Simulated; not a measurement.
# The cost of calculations on C4HO

C4HO (SMILES O=C=C1[C]=C1) has 6 atoms, and is taken here as neutral and with spin multiplicity 2. A run at the MP2/def2-TZVPP level (169 basis functions) finished in 14 s, on 1 thread of an Arm Neoverse V1. Every run below took under a minute.

Neighbour distances: C–O 1.17 Å, C–C 1.31 to 1.51 Å, C–H 1.09 Å. Single points, run with an electronic-structure code. Settings: unrestricted. Each run used 1 thread of an Arm Neoverse V1.

| Method | Basis | Energy (hartree) | Correlation energy (hartree) | Dipole (D) | Wall time | Notes |
| --- | --- | --- | --- | --- | --- | --- |
| PBE0 | def2-TZVPD (197 functions) | −227.87287 | – | 2.79 | 14 s | also forces |
| MP2 | def2-TZVPP (169 functions) | −227.60333 | −0.79277 | – | 14 s | 5 frozen orbitals |
| CCSD(T) | def2-SVP (75 functions) | −227.24725 | −0.70274 | – | 17 s | 5 frozen orbitals |

No ratio to PBE0/def2-TZVPD is drawn for MP2/def2-TZVPP or CCSD(T)/def2-SVP, since the runs differ in settings.

Another geometry was used too. Neighbour distances: C–O 1.17 Å, C–C 1.28 to 1.51 Å, C–H 1.06 Å. Single point, run with an electronic-structure code. Settings: def2-SVP (75 functions); unrestricted; no search from other starts. r²SCAN-D4 took 3.6 s on 1 thread of an Arm Neoverse V1. Result: energy −227.75429 hartree.

The MP2/def2-TZVPP run was launched with `dft run input.yaml --threads 1 --pin off --max-ram 2610MiB --events-out events.jsonl --progress --plain --runs-dir runs`.

Times are wall-clock times, each measured once on a shared host, where other jobs can slow it. The times of the program are those of a development build of December 2026. Unless noted, its times include a search for a lower state from other starts. Results belong to these settings; their convergence is not shown here.
